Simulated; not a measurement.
# InSi7O15 at 4 levels of theory: results, times and hardware

The system is a supercell of composition InSi7O15. A run at the HSE06 level (23 atoms, 1×1×1 shifted k mesh) finished in 65 s, on 8 threads of an AMD EPYC (Zen 3), building on an earlier run. Every run below took under five minutes.

Cell: 23 atoms, edges of 8.726, 8.726 and 7.186 Å, angles of 65.7°, 65.7° and 48.6°, 15.93 Å³ per atom. Single points with forces, run with an electronic-structure code. Settings: a 1×1×1 shifted k mesh; spin-polarised; total moment held. Hardware for each run: 8 threads of an AMD EPYC (Zen 3).

| Method | Basis | Gap (eV) | Largest force (eV/Å) | Net moment (μB) | Wall time | Notes |
| --- | --- | --- | --- | --- | --- | --- |
| LDA | PAW (an earlier set), 420 eV | 0.59 | 0.471 | 1.00 | 7.5 s |  |
| PBE | PAW (an earlier set), 550 eV | 0.86 | 0.021 | 1.00 | 13 s |  |
| r²SCAN | PAW (an earlier set), 500 eV | 1.46 | 0.531 | 1.00 | 14 s |  |
| HSE06 | PAW (an earlier set), 420 eV | 2.14 | 0.815 | 1.00 | 65 s | started from an earlier run; also populations, field gradients and analysis of states |

No ratio to PBE is drawn for r²SCAN or HSE06, since the runs differ in settings. From LDA to HSE06 the gap goes from 0.59 to 2.14 eV.

The HSE06 run was launched with `dft run input.yaml --threads 8 --pin off --max-ram 19783MiB --backend cpu --events-out ev --progress --plain --runs-dir out`.

Each time is the wall time of a single run on a host shared with other jobs, which makes it rough. The program was a development build of December 2026, and later builds may differ in speed. With spin, its times can include a search for a lower state. Gaps lie between the cell's highest filled and lowest empty level on the k mesh. The 1×1×1 mesh is coarse, and a denser one would cost more. Results belong to these settings; their convergence is not shown here.
